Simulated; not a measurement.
# Timings for Tl5: PBE, CCSD(T) and more

Tl5 has 5 atoms, and is taken here as neutral and with spin multiplicity 2. A run at the CCSD(T)/def2-SVP level (130 basis functions) took 3.0 min, on 4 threads of an Arm Neoverse V2, building on an earlier run.

Neighbour distances: Tl–Tl 3.01 to 3.04 Å. Single points, computed with an electronic-structure code. Settings: unrestricted; no search from other starts; core potential; started from an earlier run. Each run used 4 threads of an Arm Neoverse V2.

| Method | Basis | Energy (hartree) | Correlation energy (hartree) | Dipole (D) | Wall time | Notes |
| --- | --- | --- | --- | --- | --- | --- |
| PBE-D4 | def2-TZVP (250 functions) | −862.91264 | – | 1.53 | 12 s | also forces |
| B97M-V | def2-TZVP (250 functions) | −862.68721 | – | – | 42 s |  |
| r²SCAN-D4 | def2-TZVP (250 functions) | −863.10877 | – | – | 41 s |  |
| BHLYP-D4 | def2-TZVP (250 functions) | −862.08981 | – | – | 1.9 min |  |
| HSE06-D4 | def2-TZVP (250 functions) | −862.70908 | – | – | 32 s |  |
| PBE0-D4 | def2-TZVP (250 functions) | −862.70918 | – | – | 41 s |  |
| MP2 | def2-TZVP (250 functions) | −859.51745 | −1.87639 | – | 27 s | 20 frozen orbitals |
| CCSD(T) | def2-SVP (130 functions) | −858.09184 | −0.46403 | – | 3.0 min | 20 frozen orbitals |

No ratio to PBE-D4/def2-TZVP is drawn for the higher levels, since the runs differ in settings. ⟨S²⟩ of the unrestricted determinant reaches 2.00, against 0.75 for a pure spin state. The T1 diagnostic reaches 0.055, so coupled cluster is less dependable here than usual.

The CCSD(T)/def2-SVP run was launched with `dft run in.yaml --threads 4 --pin off --events-out ev --progress --plain --max-ram 4787MiB`.

Each time is the wall time of a single run on a shared host, where other jobs can slow it. The program was a development build of December 2026, and later builds may differ in speed. Results belong to these settings; their convergence is not shown here.
